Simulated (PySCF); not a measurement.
# The cost of calculations on C7H8BN

C7H8BN (SMILES [BH3-][n+]1ccc(C#C)cc1) has 17 atoms, and is taken here as neutral and with spin multiplicity 1. An NMR calculation at the PBE0/pcSseg-1 level (193 basis functions) took 31 s in PySCF, on 1 thread of an Arm Neoverse V1. Every run below took under a minute.

Neighbour distances include: C–N 1.33 Å, B–N 1.55 Å, C–C 1.20 to 1.41 Å, C–H 1.05 to 1.08 Å. NMR calculations, run with PySCF 2.14.0 (with in-house routines). Settings: pcSseg-1 (193 functions); density fitting. Hardware for each run: 1 thread of an Arm Neoverse V1.

| Method | Mean C shielding (ppm) | Mean H shielding (ppm) | HOMO–LUMO gap (eV) | Wall time | Notes |
| --- | --- | --- | --- | --- | --- |
| revPBE | 58.9 | 26.14 | 2.83 | 49 s | also fields on a grid |
| PBE0 | 58.7 | 26.02 | 4.66 | 31 s | also field gradients and a triplet excitation |
| ωB97X | 60.0 | 26.14 | 8.84 | 38 s | also field gradients |

No ratio to revPBE is drawn for PBE0 or ωB97X, since the runs differ in settings.

Times are wall-clock times, each measured once on a host shared with other jobs, which makes it rough. Results belong to these settings; their convergence is not shown here.
